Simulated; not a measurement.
# What LDA and CCSD(T) cost for CH7ClOSi2

CH7ClOSi2 (SMILES C[SiH](O)[SiH2]Cl) has 12 atoms, and is taken here as neutral and with spin multiplicity 1. A run at the CCSD(T)/def2-TZVPP level (286 basis functions) finished in 4.5 min, on 4 threads of an Arm Neoverse V1.

Neighbour distances include: Si–Cl 2.08 Å, Si–Si 2.35 Å, Si–O 1.65 Å, Si–C 1.86 Å. Single points, run with an electronic-structure code. Each one ran with 4 threads of an Arm Neoverse V1.

| Method | Basis | Energy (hartree) | Correlation energy (hartree) | HOMO–LUMO gap (eV) | Dipole (D) | Wall time | Notes |
| --- | --- | --- | --- | --- | --- | --- | --- |
| LDA | def2-TZVPP (286 functions) | −1152.16031 | – | 4.75 | – | 1.8 s |  |
| BLYP-D4 | def2-TZVPP (286 functions) | −1156.88377 | – | 4.96 | – | 3.1 s |  |
| B97M-V | def2-TZVPP (286 functions) | −1156.62997 | – | 5.45 | – | 13 s |  |
| r²SCAN-D4 | def2-TZVPP (286 functions) | −1156.77509 | – | 5.48 | 1.25 | 7.0 s | also forces |
| BHLYP-D4 | def2-TZVPP (286 functions) | −1156.87019 | – | 9.02 | – | 4.9 s |  |
| HSE06-D4 | def2-TZVPP (286 functions) | −1156.37164 | – | 6.20 | – | 5.5 s |  |
| PBE0-D4 | def2-TZVPP (286 functions) | −1156.39935 | – | 6.96 | – | 4.8 s |  |
| B2PLYP | def2-TZVPP (286 functions) | −1156.45569 | – | – | – | 7.5 s | 17 frozen orbitals |
| MP2 | def2-QZVPP (534 functions) | −1155.32792 | −0.92325 | – | – | 31 s | 17 frozen orbitals |
| RPA@PBE | def2-TZVPP (286 functions) | −1155.75372 | −1.45243 | – | – | 6.5 s | 17 frozen orbitals |
| CCSD(T) | def2-TZVPP (286 functions) | −1155.31766 | −0.94957 | – | – | 4.5 min | 17 frozen orbitals |

With matching settings and hardware, B2PLYP/def2-TZVPP took about 4.1 times as long as LDA/def2-TZVPP, RPA@PBE/def2-TZVPP about 3.6 times and CCSD(T)/def2-TZVPP about 150 times. No ratio to LDA/def2-TZVPP is drawn for r²SCAN-D4/def2-TZVPP or MP2/def2-QZVPP, since the runs differ in settings.

The CCSD(T)/def2-TZVPP run was launched with `dft run in.yaml --threads 4 --pin off --events-out ev --progress --plain --max-ram 10444MiB`.

Each time is the wall time of a single run on a shared host, where other jobs can slow it. The program was a development build of December 2026, and later builds may differ in speed. Unless noted, its times include a search for a lower state from other starts. The results hold for the settings shown, and need not be converged.
